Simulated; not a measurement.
# InSi2H4Cl: results and run times by method

InSi2H4Cl has 8 atoms, and is taken here as neutral and with spin multiplicity 1. A run at the r²SCAN-D4/def2-SVP level (100 basis functions) took 0.96 s, on 2 threads of an Intel Xeon 6975P-C (Granite Rapids).

Neighbour distances include: In–Cl 2.70 Å, In–Si 2.89 Å, Si–Cl 2.23 Å, Si–Si 2.32 Å. Single points, run with an electronic-structure code. Each one ran with 2 threads of an Intel Xeon 6975P-C (Granite Rapids).
- r²SCAN-D4 (def2-SVP, 100 functions; no search from other starts; core potential): 0.96 s; energy −1231.42429 hartree, HOMO–LUMO gap 2.89 eV
- HF (STO-3G, 58 functions): 0.36 s; energy −6711.00473 hartree

No cost ratio is given, since the runs differ in settings.

The r²SCAN-D4/def2-SVP run was launched with `dft run input.yaml --threads 2 --pin off --max-ram 4350MiB --events-out events.jsonl --progress --plain --runs-dir runs`.

Times are wall-clock times, each measured once on a host shared with other jobs, which makes it rough. The program was a development build of December 2026, and later builds may differ in speed. Unless noted, its times include a search for a lower state from other starts. Results belong to these settings; their convergence is not shown here.
